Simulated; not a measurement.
# Si3 at 11 levels of theory: results, times and hardware

Si3 has 3 atoms, and is taken here with a charge of +1 and with spin multiplicity 4, which need not be its ground state. A run at the CCSD(T)/def2-TZVPP level (126 basis functions) needed 3.2 s, on 4 threads of an Arm Neoverse V1, building on an earlier run.

Neighbour distances: Si–Si 2.32 Å. Single points, run with an electronic-structure code. Settings: unrestricted; no search from other starts. Each one ran with 4 threads of an Arm Neoverse V1.

| Method | Basis | Energy (hartree) | Correlation energy (hartree) | Wall time | Notes |
| --- | --- | --- | --- | --- | --- |
| BLYP-D4 | def2-TZVP (111 functions) | −868.11217 | – | 1.1 s | started from an earlier run |
| PBE-D4 | def2-TZVP (111 functions) | −867.66352 | – | 0.90 s | started from an earlier run |
| B97M-V | def2-TZVP (111 functions) | −867.86716 | – | 3.6 s | started from an earlier run |
| r²SCAN-D4 | def2-TZVP (111 functions) | −868.00893 | – | 2.7 s | started from an earlier run |
| HF | 6-31G (39 functions) | −866.29506 | – | 0.15 s |  |
| HSE06-D4 | def2-TZVP (111 functions) | −867.71086 | – | 1.3 s | started from an earlier run |
| r²SCAN0-D4 | def2-TZVP (111 functions) | −867.99245 | – | 3.1 s | started from an earlier run |
| ωB97M-V | def2-TZVP (111 functions) | −868.02755 | – | 11 s | started from an earlier run |
| MP2 | def2-TZVP (111 functions) | −866.68933 | −0.25155 | 0.75 s | 15 frozen orbitals; started from an earlier run |
| RPA@PBE | def2-TZVP (111 functions) | −866.87612 | −0.47296 | 1.4 s | 15 frozen orbitals; started from an earlier run |
| CCSD(T) | def2-TZVPP (126 functions) | −866.74151 | −0.30361 | 3.2 s | 15 frozen orbitals; started from an earlier run |

No ratio to PBE-D4/def2-TZVP is drawn for the higher levels, because of different settings or a start from an earlier run.

The CCSD(T)/def2-TZVPP run was launched with `dft run in.yaml --threads 4 --pin off --events-out ev --progress --plain --max-ram 3916MiB`.

Times are wall-clock times, each measured once on a shared host, where other jobs can slow it. The program was a development build of December 2026, and later builds may differ in speed. Results belong to these settings; their convergence is not shown here.
